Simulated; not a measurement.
# How long does CCSDT(Q) take for TaSiH3?

TaSiH3 has 5 atoms, and is taken here with a charge of +1 and with spin multiplicity 6, which need not be its ground state. A run at the CCSDT(Q)/def2-SVP level (65 basis functions) finished in 11 s, on one NVIDIA H100 GPU and 2 threads of an AMD EPYC 7R13 (Zen 3). Every run below took under five minutes.

Neighbour distances: Ta–Si 2.69 Å, Si–H 1.49 Å. Single points, computed with an electronic-structure code. Settings: def2-SVP (65 functions); unrestricted; core potential.

| Method | Energy (hartree) | Correlation energy (hartree) | Wall time | Hardware | Notes |
| --- | --- | --- | --- | --- | --- |
| PBE | −347.60236 | – | 39 s | 1 thread, AMD EPYC 7R13 (Zen 3) |  |
| revPBE | −347.74246 | – | 38 s | 1 thread, AMD EPYC 7R13 (Zen 3) |  |
| r²SCAN | −347.74378 | – | 72 s | 1 thread, AMD EPYC 7R13 (Zen 3) | also forces |
| HF | −346.61379 | – | 3.8 s | 1 thread, AMD EPYC 7R13 (Zen 3) |  |
| B3LYP | −347.77178 | – | 25 s | 1 thread, AMD EPYC 7R13 (Zen 3) |  |
| PBE0 | −347.60144 | – | 55 s | 1 thread, AMD EPYC 7R13 (Zen 3) | also forces |
| ωB97M-V | −347.60574 | – | 2.2 min | 1 thread, AMD EPYC 7R13 (Zen 3) | also forces |
| B2PLYP | −347.40557 | – | 20 s | 1 thread, AMD EPYC 7R13 (Zen 3) | 9 frozen orbitals |
| RPA@PBE | −346.90236 | −0.31549 | 48 s | 1 thread, AMD EPYC 7R13 (Zen 3) | 9 frozen orbitals |
| CCSD(T) | −346.77518 | −0.16139 | 33 s | 1 thread, AMD EPYC 7R13 (Zen 3) | 9 frozen orbitals; also forces |
| CCSDT(Q) | −346.77617 | −0.16238 | 11 s | 1 × NVIDIA H100 + 2 threads, AMD EPYC 7R13 (Zen 3) | 9 frozen orbitals |

No ratio to PBE is drawn for the higher levels, because of different hardware or settings or searches for a lower state. CCSDT(Q) lies 0.99 millihartree below CCSD(T).

The CCSDT(Q) run was launched with `dft run in.yaml --threads 2 --pin off --events-out ev --progress --plain --max-ram 24576MiB --backend cuda --devices 0, --max-vram 18GiB`.

Times are wall-clock times, each measured once on a shared host, where other jobs can slow it. Other jobs may have used the GPU too. The times of the program are those of a development build of December 2026. Unless noted, its times include a search for a lower state from other starts. The results hold for the settings shown, and need not be converged.
